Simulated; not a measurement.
# Timings for Ru5B3: PBE and r²SCAN

The system is a crystal of composition Ru5B3. A run at the r²SCAN level (8 atoms, 12×12×4 k mesh) finished in 56 s, on 1 thread of an Intel Xeon at 2.7 GHz. Every run below took under a minute.

Cell: 8 atoms, space group P-6m2, edges of 2.809, 2.809 and 13.107 Å, angles of 90°, 90° and 120°, 11.20 Å³ per atom. Single points with forces and stress, run with an electronic-structure code. Settings: no spin polarisation. Hardware for each run: 1 thread of an Intel Xeon at 2.7 GHz.
- PBE (plane waves to 420 eV with PAW; 12×12×2 mesh): 14 s; no gap, pressure 0.1 GPa, largest force 0.017 eV/Å
- r²SCAN (plane waves to 500 eV with PAW; 12×12×4 mesh): 56 s; no gap, pressure −4.3 GPa, largest force 0.105 eV/Å

No cost ratio is given, since the runs differ in settings.

The r²SCAN run was launched with `dft run input.yaml --threads 1 --pin off --max-ram 2560MiB --backend cpu --events-out ev --progress --plain --runs-dir out`.

Times are wall-clock times, each measured once on a host shared with other jobs, which makes it rough. The program was a development build of December 2026, and later builds may differ in speed. Results belong to these settings; their convergence is not shown here.
